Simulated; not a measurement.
# The cost of calculations on Eu2Pd6B

The system is a crystal of composition Eu2Pd6B. A relaxation of cell and atoms at the r²SCAN level (9 atoms, 8×8×4 k mesh) needed 3.4 min, on 8 threads of an Arm Neoverse V1.

Starting cell: 9 atoms, space group P4/mmm, edges of 4.319, 4.319 and 8.259 Å, angles of 90°, 17.12 Å³ per atom. Relaxations of cell and atoms, run with an electronic-structure code. Further output: populations. Settings: an 8×8×4 k mesh; spin-polarised.
- PBE (plane waves to 420 eV with PAW): 89 s on 8 threads of an Arm Neoverse V2; relaxed volume 17.22 Å³/atom, no gap, net moment 13.37 μB
- PBEsol (plane waves to 420 eV with PAW; also fields on a grid): 2.2 min on 8 threads of an Arm Neoverse V1; relaxed volume 16.30 Å³/atom, no gap, net moment 13.33 μB
- r²SCAN (plane waves to 500 eV with PAW): 3.4 min on 8 threads of an Arm Neoverse V1; relaxed volume 16.86 Å³/atom, no gap, net moment 13.50 μB

No ratio to PBE is drawn for r²SCAN, since the runs differ in hardware and settings.

The r²SCAN run was launched with `dft run input.yaml --threads 8 --pin off --max-ram 14336MiB --backend cpu --events-out ev --progress --plain --runs-dir out`.

Each time is the wall time of a single run on a host shared with other jobs, which makes it rough. The program was a development build of December 2026, and later builds may differ in speed. Some runs may not have reached the lowest state. Results belong to these settings; their convergence is not shown here.
